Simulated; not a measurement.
# C3H7AlF3N: results and run times by method

C3H7AlF3N (SMILES [CH3][Al]([NH2])[CH2]C(F)(F)F) has 15 atoms, and is taken here as neutral and with spin multiplicity 1. A run at the CCSD(T)/def2-SVP level (151 basis functions) took 3.9 min, on 2 threads of an AMD EPYC (Zen 3). Every run below took under five minutes.

Neighbour distances include: Al–N 1.77 Å, Al–C 1.95 to 1.98 Å, C–F 1.35 to 1.36 Å, C–C 1.49 Å. Single points, computed with an electronic-structure code. Each one ran with 2 threads of an AMD EPYC (Zen 3).

| Method | Basis | Energy (hartree) | Correlation energy (hartree) | HOMO–LUMO gap (eV) | Dipole (D) | Wall time | Notes |
| --- | --- | --- | --- | --- | --- | --- | --- |
| PBE0 | def2-SVPD (229 functions) | −714.32124 | – | 7.22 | 2.72 | 37 s | also forces |
| MP2 | def2-TZVPP (357 functions) | −714.19601 | −1.54463 | – | – | 64 s | 12 frozen orbitals |
| CCSD(T) | def2-SVP (151 functions) | −713.27769 | −1.28366 | – | – | 3.9 min | 12 frozen orbitals |

No ratio to PBE0/def2-SVPD is drawn for MP2/def2-TZVPP or CCSD(T)/def2-SVP, since the runs differ in settings.

Another geometry was used too. Neighbour distances include: Al–N 1.77 Å, Al–C 1.98 to 2.05 Å, C–F 1.34 to 1.39 Å, C–C 1.48 Å. Single point, computed with an electronic-structure code. Settings: def2-SVP (151 functions); no search from other starts. r²SCAN-D4 took 10 s on 2 threads of an AMD EPYC (Zen 3). Result: energy −714.62158 hartree, HOMO–LUMO gap 5.75 eV.

The CCSD(T)/def2-SVP run was launched with `dft run input.yaml --threads 2 --pin off --max-ram 5220MiB --events-out events.jsonl --progress --plain --runs-dir runs`.

Times are wall-clock times, each measured once on a shared host, where other jobs can slow it. The times of the program are those of a development build of December 2026. Unless noted, its times include a search for a lower state from other starts. Results belong to these settings; their convergence is not shown here.
